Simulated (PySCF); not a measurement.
How long does PBE0 take for C6H7N3?

C6H7N3 (SMILES C#Cc1nnn(C)c1C) has 16 atoms, and is taken here as neutral and with spin multiplicity 1. A TDDFT calculation at the PBE0/def2-SVPD level (236 basis functions) finished in 41 s in PySCF, on 1 thread of an Arm Neoverse V1.

Neighbour distances: N–N 1.27 to 1.33 Å, C–N 1.36 to 1.43 Å, C–C 1.20 to 1.48 Å, C–H 1.05 to 1.09 Å. TDDFT calculations with polarisability, computed with PySCF 2.14.0 (with in-house routines). Settings: density fitting. Each run used 1 thread of an Arm Neoverse V1.

Method   Basis                      Lowest singlet excitation (eV)  HOMO–LUMO gap (eV)  Wall time  Notes
LC-ωPBE  6-31G (95 functions)       6.03                            11.50               21 s       6 singlets and 2 triplets; Tamm–Dancoff
PBE0     def2-SVPD (236 functions)  5.70                            6.54                41 s       6 singlets and 2 triplets

No cost ratio is given, since the runs differ in settings.

Times are wall-clock times, each measured once on a host shared with other jobs, which makes it rough. Results belong to these settings; their convergence is not shown here.
